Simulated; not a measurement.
C2H3Al2 at 2 levels of theory: results, times and hardware

C2H3Al2 (SMILES C#[C][Al][AlH2]) has 7 atoms, and is taken here as neutral and with spin multiplicity 2. A run at the r²SCAN-D4/def2-SVP level (79 basis functions) needed 4.5 s, on 1 thread of an Intel Xeon Platinum 8259CL (Cascade Lake).

Neighbour distances include: Al–Al 2.59 Å, Al–C 1.99 Å, C–C 1.22 Å, Al–H 1.63 to 1.64 Å. Single points, computed with an electronic-structure code. Settings: unrestricted. Each run used 1 thread of an Intel Xeon Platinum 8259CL (Cascade Lake).

Method     Basis                    Energy (hartree)  Wall time  Notes
r²SCAN-D4  def2-SVP (79 functions)  −562.40869        4.5 s      no search from other starts
HF         STO-3G (31 functions)    −554.33746        1.4 s

No ratio is drawn from the two times, since the runs differ in settings. ⟨S²⟩ of the unrestricted determinant reaches 1.09, against 0.75 for a pure spin state.

The r²SCAN-D4/def2-SVP run was launched with:
    dft run input.yaml --threads 1 --pin off --max-ram 2610MiB --events-out events.jsonl --progress --plain --runs-dir runs

Times are wall-clock times, each measured once on a host shared with other jobs, which makes it rough. The program was a development build of December 2026, and later builds may differ in speed. Unless noted, its times include a search for a lower state from other starts. The results hold for the settings shown, and need not be converged.
